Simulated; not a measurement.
# NaO: results and run times by method

NaO has 2 atoms, and is taken here as neutral and with spin multiplicity 4, which need not be its ground state. A run at the CCSD(T)/def2-TZVPP level (63 basis functions) took 9.5 s, on 1 thread of an AMD EPYC 7R13 (Zen 3).

Neighbour distances: Na–O 2.05 Å. Single points, computed with an electronic-structure code. Settings: def2-TZVPP (63 functions); unrestricted. Hardware for each run: 1 thread of an AMD EPYC 7R13 (Zen 3).
- HF: 0.91 s; energy −236.64782 hartree
- CCSD(T) (6 frozen orbitals): 9.5 s; energy −236.81020 hartree, correlation energy −0.16236 hartree

No ratio is drawn from the two times, because of searches for a lower state.

Neighbour distances at the start: Na–O 2.10 Å. Geometry optimisation, run with an electronic-structure code. Settings: def2-TZVP (63 functions); unrestricted. PBE0 took 21 s on 1 thread of an Arm Neoverse V2. Result: energy −237.19476 hartree, dipole 0.93 D.

The CCSD(T)/def2-TZVPP run was launched with `dft run in.yaml --threads 1 --pin off --events-out ev --progress --plain --max-ram 4096MiB --backend cpu`.

Each time is the wall time of a single run on a host shared with other jobs, which makes it rough. The program was a development build of December 2026, and later builds may differ in speed. Unless noted, its times include a search for a lower state from other starts. Results belong to these settings; their convergence is not shown here.
